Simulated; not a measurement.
# C3H4N: results and run times by method

C3H4N (SMILES C#C[N-]C) has 8 atoms, and is taken here with a charge of −1 and with spin multiplicity 1. A run at the r²SCAN-D4/def2-SVPD level (112 basis functions) took 1.3 s, on 2 threads of an Intel Xeon Platinum 8259CL (Cascade Lake).

Neighbour distances: C–N 1.29 to 1.42 Å, C–C 1.23 Å, C–H 1.07 to 1.12 Å. Single points, run with an electronic-structure code. Each run used 2 threads of an Intel Xeon Platinum 8259CL (Cascade Lake).
- r²SCAN-D4 (def2-SVPD, 112 functions; no search from other starts): 1.3 s; energy −171.17601 hartree
- HF (STO-3G, 24 functions): 0.12 s; energy −167.97981 hartree

No cost ratio is given, since the runs differ in settings.

The r²SCAN-D4/def2-SVPD run was launched with `dft run input.yaml --threads 2 --pin off --max-ram 4350MiB --events-out events.jsonl --progress --plain --runs-dir runs`.

Each time is the wall time of a single run on a host shared with other jobs, which makes it rough. The times of the program are those of a development build of December 2026. Unless noted, its times include a search for a lower state from other starts. Results belong to these settings; their convergence is not shown here.
